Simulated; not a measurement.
CoGa63O96: results and run times by method

The system is a supercell of composition CoGa63O96. A run at the HSE06 level (160 atoms, 1×1×1 shifted k mesh) took 2.1 min, on one NVIDIA GB200 GPU and 8 threads of an Arm Neoverse V2.

Cell: 160 atoms, edges of 12.277, 12.189 and 11.621 Å, angles of 90°, 103.7° and 90°, 10.56 Å³ per atom. Single point with forces, populations and analysis of states, run with an electronic-structure code. Settings: plane waves to 420 eV with PAW; a 1×1×1 shifted k mesh; no spin polarisation; symmetry off. HSE06 took 2.1 min on one NVIDIA GB200 GPU and 8 threads of an Arm Neoverse V2. Result: gap 4.71 eV, largest force 0.293 eV/Å.

Starting cell: 160 atoms, edges of 12.277, 12.189 and 11.621 Å, angles of 90°, 103.7° and 90°, 10.56 Å³ per atom. Its atoms' positions may differ from those above. Relaxation of the atoms, computed with an electronic-structure code. Further output: populations. Settings: plane waves to 420 eV with PAW; a 1×1×1 shifted k mesh; no spin polarisation; symmetry off. PBEsol took 8.8 s on one NVIDIA GB200 GPU and 8 threads of an Arm Neoverse V2. Result: gap 1.51 eV.

The HSE06 run was launched with:
    dft run in.yaml --threads 8 --pin off --max-ram 118750MiB --runs-dir r --events-out ev --progress --plain --backend cuda --devices 0, --max-vram 170GiB

Each time is the wall time of a single run on a host shared with other jobs, which makes it rough. Other jobs may have used the GPU too. The times of the program are those of a development build of December 2026. Gaps lie between the cell's highest filled and lowest empty level on the k mesh. The results hold for the settings shown, and need not be converged.
